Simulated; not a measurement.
# How long does PBE0 take for HfTl2PbS4?

The system is a crystal of composition HfTl2PbS4. A run at the PBE0 level (16 atoms, 2×2×4 k mesh) finished in 2.7 min, on 6 threads of an Intel Xeon Platinum 8488C (Sapphire Rapids).

Starting cell: 16 atoms, space group C2/c, edges of 8.760, 8.760 and 6.710 Å, angles of 106.9°, 106.9° and 56°, 25.19 Å³ per atom. Relaxations of cell and atoms, computed with an electronic-structure code. Settings: a 2×2×2 k mesh; no spin polarisation. Hardware for each run: 6 threads of an Intel Xeon Platinum 8488C (Sapphire Rapids).

| Method | Basis | Relaxed volume (Å³/atom) | Gap (eV) | Wall time |
| --- | --- | --- | --- | --- |
| LDA | PAW (an earlier set), 420 eV | 23.82 | 0.51 | 30 s |
| PBE | PAW (an earlier set), 420 eV | 26.40 | 0.93 | 31 s |
| r²SCAN | PAW (an earlier set), 500 eV | 25.86 | 1.16 | 86 s |

No ratio to PBE is drawn for r²SCAN, since the runs differ in settings.

Another cell: 16 atoms, space group C2/c, edges of 8.823, 8.823 and 6.782 Å, angles of 106.8°, 106.8° and 56°, 25.86 Å³ per atom. Single point with forces, stress, DOS, Bader charges, populations and fields on a grid, run with an electronic-structure code. Settings: plane waves to 420 eV with PAW (an earlier set); a 2×2×4 k mesh; no spin polarisation. PBE0 took 2.7 min on 6 threads of an Intel Xeon Platinum 8488C (Sapphire Rapids). Result: gap 2.08 eV, pressure 0.1 GPa, largest force 0.038 eV/Å.

The PBE0 run was launched with `dft run input.yaml --threads 6 --pin off --max-ram 14336MiB --backend cpu --events-out ev --progress --plain --runs-dir out`.

Times are wall-clock times, each measured once on a shared host, where other jobs can slow it. The program was a development build of December 2026, and later builds may differ in speed. Gaps are read on the k mesh, which can miss the band edges. Results belong to these settings; their convergence is not shown here.
